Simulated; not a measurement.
# Timings for C8H14: HF and r²SCAN

C8H14 (SMILES CCC1CC2CCC12) has 22 atoms, and is taken here as neutral and with spin multiplicity 1. A run at the r²SCAN-D4/def2-SVP level (182 basis functions) needed 5.4 s, on 2 threads of an AMD EPYC 7R43 (Zen 3). Every run below took under ten seconds.

Neighbour distances: C–C 1.52 to 1.54 Å, C–H 1.09 Å. Single points, computed with an electronic-structure code. Hardware for each run: 2 threads of an AMD EPYC 7R43 (Zen 3).

| Method | Basis | Energy (hartree) | HOMO–LUMO gap (eV) | Wall time | Notes |
| --- | --- | --- | --- | --- | --- |
| r²SCAN-D4 | def2-SVP (182 functions) | −312.80147 | 8.07 | 5.4 s | no search from other starts |
| HF | STO-3G (54 functions) | −307.40213 | – | 0.67 s |  |

No ratio is drawn from the two times, since the runs differ in settings.

The r²SCAN-D4/def2-SVP run was launched with `dft run input.yaml --threads 2 --pin off --max-ram 5220MiB --events-out events.jsonl --progress --plain --runs-dir runs`.

Each time is the wall time of a single run on a shared host, where other jobs can slow it. The program was a development build of December 2026, and later builds may differ in speed. Unless noted, its times include a search for a lower state from other starts. Results belong to these settings; their convergence is not shown here.
